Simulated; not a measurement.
# How long does PBE0 take for C2H10O5Si2Zr?

C2H10O5Si2Zr has 20 atoms, and is taken here as neutral and with spin multiplicity 3, which need not be its ground state. A run at the PBE0-D4/def2-TZVP level (391 basis functions) finished in 15 s, on one NVIDIA H100 GPU and 2 threads of an AMD EPYC 7R13 (Zen 3).

Neighbour distances include: Zr–Si 3.36 Å, Zr–O 1.94 to 1.98 Å, Si–O 1.67 to 1.68 Å, C–O 1.39 Å. Single points, computed with an electronic-structure code. Settings: def2-TZVP (391 functions); unrestricted; no search from other starts; core potential. Hardware for each run: one NVIDIA H100 GPU and 2 threads of an AMD EPYC 7R13 (Zen 3).
- PBE-D4 (started from an earlier run): 9.1 s; energy −1084.06929 hartree
- r²SCAN-D4 (started from an earlier run): 8.1 s; energy −1084.58755 hartree
- PBE0-D4: 15 s; energy −1084.07225 hartree

No ratio to PBE-D4 is drawn for r²SCAN-D4 or PBE0-D4, because of different settings or a start from an earlier run.

The PBE0-D4 run was launched with `dft run in.yaml --threads 2 --pin off --events-out ev --progress --plain --max-ram 20480MiB --backend cuda --devices 0, --max-vram 18GiB`.

Times are wall-clock times, each measured once on a shared host, where other jobs can slow it. Other jobs may have used the GPU too. The times of the program are those of a development build of December 2026. The results hold for the settings shown, and need not be converged.
